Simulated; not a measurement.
# SnSiH6: results and run times by method

SnSiH6 has 8 atoms, and is taken here as neutral and with spin multiplicity 3, which need not be its ground state. A run at the PBE0-D4/def2-TZVP level (123 basis functions) finished in 4.3 s, on 4 threads of an Arm Neoverse V2. Every run below took under ten seconds.

Neighbour distances: Sn–Si 2.57 Å, Sn–H 1.72 Å, Si–H 1.50 Å. Single points, computed with an electronic-structure code. Settings: def2-TZVP (123 functions); unrestricted; no search from other starts; core potential. Each run used 4 threads of an Arm Neoverse V2.
- PBE-D4 (started from an earlier run): 1.5 s; energy −507.00657 hartree
- r²SCAN-D4 (started from an earlier run): 7.5 s; energy −507.21463 hartree
- PBE0-D4: 4.3 s; energy −507.04286 hartree

No ratio to PBE-D4 is drawn for r²SCAN-D4 or PBE0-D4, because of different settings or a start from an earlier run.

The PBE0-D4 run was launched with `dft run in.yaml --threads 4 --pin off --events-out ev --progress --plain --max-ram 3916MiB`.

Each time is the wall time of a single run on a host shared with other jobs, which makes it rough. The program was a development build of December 2026, and later builds may differ in speed. Results belong to these settings; their convergence is not shown here.
